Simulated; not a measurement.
# C2H12BGaOSi2 at 11 levels of theory: results, times and hardware

C2H12BGaOSi2 (SMILES CC([SiH3])B[SiH](O)[GaH2]) has 19 atoms, and is taken here as neutral and with spin multiplicity 1. A run at the CCSD(T)/def2-TZVPP level (424 basis functions) took 26 s, on one NVIDIA H100 GPU and 2 threads of an AMD EPYC 7R13 (Zen 3). Every run below took under a minute.

Neighbour distances include: Ga–Si 2.44 Å, Si–O 1.66 Å, Si–C 1.89 Å, B–Si 1.99 Å. Single points, computed with an electronic-structure code. Each one ran with one NVIDIA H100 GPU and 2 threads of an AMD EPYC 7R13 (Zen 3).

| Method | Basis | Energy (hartree) | Correlation energy (hartree) | HOMO–LUMO gap (eV) | Dipole (D) | Wall time | Notes |
| --- | --- | --- | --- | --- | --- | --- | --- |
| LDA | def2-TZVPP (424 functions) | −2680.47402 | – | 2.67 | – | 2.8 s |  |
| BLYP-D4 | def2-TZVPP (424 functions) | −2687.45822 | – | 2.80 | – | 2.6 s |  |
| B97M-V | def2-TZVPP (424 functions) | −2686.93139 | – | 3.16 | – | 4.2 s |  |
| r²SCAN-D4 | def2-TZVPP (424 functions) | −2687.28459 | – | 3.17 | 1.36 | 4.2 s | also forces |
| HSE06-D4 | def2-TZVPP (424 functions) | −2686.72127 | – | 3.82 | – | 3.7 s |  |
| PBE0-D4 | def2-TZVPP (424 functions) | −2686.74727 | – | 4.58 | – | 3.5 s |  |
| r²SCAN0-D4 | def2-TZVPP (424 functions) | −2687.23410 | – | 4.83 | – | 4.1 s |  |
| PBE-QIDH | def2-TZVPP (424 functions) | −2686.19845 | – | – | – | 4.7 s | 23 frozen orbitals |
| MP2 | def2-QZVPP (817 functions) | −2685.04515 | −1.49895 | – | – | 15 s | 23 frozen orbitals |
| RPA@PBE | def2-TZVPP (424 functions) | −2685.39728 | −2.02897 | – | – | 4.4 s | 23 frozen orbitals |
| CCSD(T) | def2-TZVPP (424 functions) | −2684.78857 | −1.30929 | – | – | 26 s | 23 frozen orbitals |

No ratio to LDA/def2-TZVPP is drawn for the higher levels, because of different settings or a GPU on a shared host.

The CCSD(T)/def2-TZVPP run was launched with `dft run in.yaml --threads 2 --pin off --events-out ev --progress --plain --max-ram 22528MiB --backend cuda --devices 0, --max-vram 18GiB`.

Each time is the wall time of a single run on a shared host, where other jobs can slow it. Other jobs may have used the GPU too. The times of the program are those of a development build of December 2026. Unless noted, its times include a search for a lower state from other starts. The results hold for the settings shown, and need not be converged.
